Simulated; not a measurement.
# What r²SCAN and CCSD(T) cost for C6H6Cl2O

C6H6Cl2O (SMILES O=C1C=C(Cl)C(CCl)C1) has 15 atoms, and is taken here as neutral and with spin multiplicity 1. A run at the CCSD(T)/def2-SVP level (164 basis functions) needed 68 s, on 4 threads of an Arm Neoverse V2.

Neighbour distances: C–Cl 1.71 to 1.78 Å, C–O 1.21 Å, C–C 1.34 to 1.53 Å, C–H 1.09 to 1.11 Å. Single points, run with an electronic-structure code. Hardware for each run: 4 threads of an Arm Neoverse V2.

| Method | Basis | Energy (hartree) | Correlation energy (hartree) | Wall time | Notes |
| --- | --- | --- | --- | --- | --- |
| MP2 | def2-TZVPP (385 functions) | −1226.26374 | −1.57204 | 18 s | 17 frozen orbitals |
| CCSD(T) | def2-SVP (164 functions) | −1225.38535 | −1.35689 | 68 s | 17 frozen orbitals |

No cost ratio is given, since the runs differ in settings.

Another geometry was used too. Neighbour distances: C–Cl 1.70 to 1.79 Å, C–O 1.20 Å, C–C 1.33 to 1.53 Å, C–H 1.07 to 1.10 Å. Single point, computed with an electronic-structure code. Settings: def2-SVP (164 functions); no search from other starts. r²SCAN-D4 took 3.0 s on 4 threads of an Arm Neoverse V2. Result: energy −1227.12284 hartree.

The CCSD(T)/def2-SVP run was launched with `dft run input.yaml --threads 4 --pin off --max-ram 7830MiB --events-out events.jsonl --progress --plain --runs-dir runs`.

Times are wall-clock times, each measured once on a host shared with other jobs, which makes it rough. The program was a development build of December 2026, and later builds may differ in speed. Unless noted, its times include a search for a lower state from other starts. Results belong to these settings; their convergence is not shown here.
